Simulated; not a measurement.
# GeH6O2: results and run times by method

GeH6O2 has 9 atoms, and is taken here as neutral and with spin multiplicity 1. A run at the CCSD(T)/def2-TZVPP level (194 basis functions) needed 57 s, on 4 threads of an Arm Neoverse V1.

Neighbour distances: O–O 1.43 Å, Ge–H 1.53 to 1.54 Å, O–H 0.96 to 0.97 Å. No bond of normal length joins GeH4 and H2O2, which come within 3.08 Å. The geometry need not be a minimum. Single points, run with an electronic-structure code. Hardware for each run: 4 threads of an Arm Neoverse V1.

| Method | Basis | Energy (hartree) | Correlation energy (hartree) | HOMO–LUMO gap (eV) | Wall time | Notes |
| --- | --- | --- | --- | --- | --- | --- |
| LDA | def2-TZVPP (194 functions) | −2226.71626 | – | – | 0.70 s |  |
| PBE-D4 | def2-TZVPP (194 functions) | −2230.53026 | – | – | 1.1 s |  |
| B97M-V | def2-TZVPP (194 functions) | −2230.57471 | – | – | 4.7 s |  |
| r²SCAN-D4 | def2-TZVPP (194 functions) | −2230.92105 | – | – | 2.3 s |  |
| HF | STO-3G (34 functions) | −2202.83461 | – | – | 0.10 s |  |
| B3LYP-D4 | def2-TZVPP (194 functions) | −2231.07013 | – | – | 1.6 s |  |
| PBE0-D4 | def2-TZVPP (194 functions) | −2230.58198 | – | 8.79 | 1.6 s |  |
| ωB97M-V | def2-TZVPP (194 functions) | −2230.82596 | – | – | 4.5 s |  |
| B2PLYP | def2-TZVPP (194 functions) | −2230.53414 | – | – | 2.9 s | 11 frozen orbitals |
| MP2 | def2-QZVPP (383 functions) | −2229.65327 | −1.07895 | – | 12 s | 11 frozen orbitals |
| RPA@PBE | def2-TZVPP (194 functions) | −2229.71289 | −1.24036 | – | 2.7 s | 11 frozen orbitals |
| CCSD(T) | def2-TZVPP (194 functions) | −2229.35409 | −0.82921 | – | 57 s | 11 frozen orbitals |

On like hardware and at like settings, B2PLYP/def2-TZVPP took about 2.6 times as long as PBE-D4/def2-TZVPP, RPA@PBE/def2-TZVPP about 2.5 times and CCSD(T)/def2-TZVPP about 52 times. No ratio to PBE-D4/def2-TZVPP is drawn for MP2/def2-QZVPP, since the runs differ in settings.

The CCSD(T)/def2-TZVPP run was launched with `dft run in.yaml --threads 4 --pin off --events-out ev --progress --plain --max-ram 9574MiB`.

Each time is the wall time of a single run on a host shared with other jobs, which makes it rough. The times of the program are those of a development build of December 2026. Unless noted, its times include a search for a lower state from other starts. Results belong to these settings; their convergence is not shown here.
